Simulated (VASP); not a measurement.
# Timings for Au2CdSbCl6: PBE and HSE06

The system is a crystal of composition Au2CdSbCl6. A run at the HSE06 level (10 atoms, 2×2×2 k mesh) needed 10 min in VASP, with 1 MPI rank on an Intel Xeon Platinum 8375C (Ice Lake).

Cell: 10 atoms, space group Fm-3m, edges of 7.094 Å, angles of 60°, 25.24 Å³ per atom. Single points with forces and stress, computed with VASP 6.6.1. Settings: no spin polarisation. Hardware for each run: 1 MPI rank on an Intel Xeon Platinum 8375C (Ice Lake).

| Method | Basis | k mesh | Gap (eV) | Pressure (GPa) | Largest force (eV/Å) | Wall time | Notes |
| --- | --- | --- | --- | --- | --- | --- | --- |
| PBE | PAW (Au, Cd, Cl, Sb), 520 eV | 6×6×6 | none | 6.2 | 0.967 | 3.6 min |  |
| HSE06 | PAW (Au, Cd, Cl, Sb), 400 eV | 2×2×2 | none | 5.7 | 0.982 | 10 min | PRECFOCK = Fast |

No cost ratio is given, since the runs differ in settings. The forces show that the atoms are well away from equilibrium. The time of HSE06 includes a first step with PBE, which took 28 s.

Each step of the HSE06 run was launched with `mpirun -np 1 vasp_std > vasp.out`.

Times are wall-clock times, each measured once on a shared host, where other jobs can slow it. The 2×2×2 mesh is coarse, and a denser one would cost more. The results hold for the settings shown, and need not be converged.
